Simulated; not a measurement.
Timings for C3H10Si: PBE, PBE0 and more

C3H10Si has 14 atoms, and is taken here with a charge of −1 and with spin multiplicity 2. A run at the PBE0-D4/def2-TZVPD level (244 basis functions) finished in 9.0 s, on 4 threads of an Arm Neoverse V2, building on an earlier run.

Neighbour distances: Si–C 1.89 Å, Si–H 1.51 Å, C–H 1.11 Å. Single points, computed with an electronic-structure code. Settings: def2-TZVPD (244 functions); unrestricted; no search from other starts; started from an earlier run. Each one ran with 4 threads of an Arm Neoverse V2.

Method     Energy (hartree)  Wall time
PBE-D4     −409.55119        6.0 s
r²SCAN-D4  −409.76430        21 s
PBE0-D4    −409.60084        9.0 s

No ratio to PBE-D4 is drawn for r²SCAN-D4 or PBE0-D4, because of a start from an earlier run. The highest filled level lies above zero in at least one run, where the extra charge is then held only by the finite basis.

The PBE0-D4 run was launched with:
    dft run in.yaml --threads 4 --pin off --events-out ev --progress --plain --max-ram 3916MiB

Times are wall-clock times, each measured once on a host shared with other jobs, which makes it rough. The times of the program are those of a development build of December 2026. The results hold for the settings shown, and need not be converged.
